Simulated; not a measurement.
# How long does MP2 take for Ga2N?

Ga2N (SMILES [Ga][N][Ga]) has 3 atoms, and is taken here as neutral and with spin multiplicity 2. A geometry optimisation at the MP2/def2-TZVPP level (127 basis functions) needed 2.0 min, on 2 threads of an Arm Neoverse V2. Every run below took under five minutes.

Neighbour distances at the start: Ga–N 1.77 Å. Geometry optimisations, computed with an electronic-structure code. Settings: def2-TZVPP (127 functions); unrestricted.

| Method | Energy (hartree) | Correlation energy (hartree) | Wall time | Hardware | Notes |
| --- | --- | --- | --- | --- | --- |
| PBE-D4 | −3903.82605 | – | 27 s | 2 threads, virtual AMD Turin (Zen 5) |  |
| r²SCAN-D4 | −3904.40394 | – | 38 s | 2 threads, virtual AMD Turin (Zen 5) |  |
| B3LYP-D4 | −3904.56570 | – | 24 s | 2 threads, virtual AMD Turin (Zen 5) |  |
| B2PLYP | −3903.69100 | – | 71 s | 2 threads, virtual AMD Turin (Zen 5) | 19 frozen orbitals |
| MP2 | −3901.51320 | −0.55880 | 2.0 min | 2 threads, Arm Neoverse V2 | 19 frozen orbitals |

No ratio to PBE-D4 is drawn for the higher levels, because of different hardware or settings or possibly different numbers of steps.

The MP2 run was launched with `dft run input.yaml --threads 2 --pin off --max-ram 5120MiB --backend cpu --events-out ev --progress --plain --runs-dir out`.

Times are wall-clock times, each measured once on a shared host, where other jobs can slow it. The times of the program are those of a development build of December 2026. Unless noted, its times include a search for a lower state from other starts. Results belong to these settings; their convergence is not shown here.
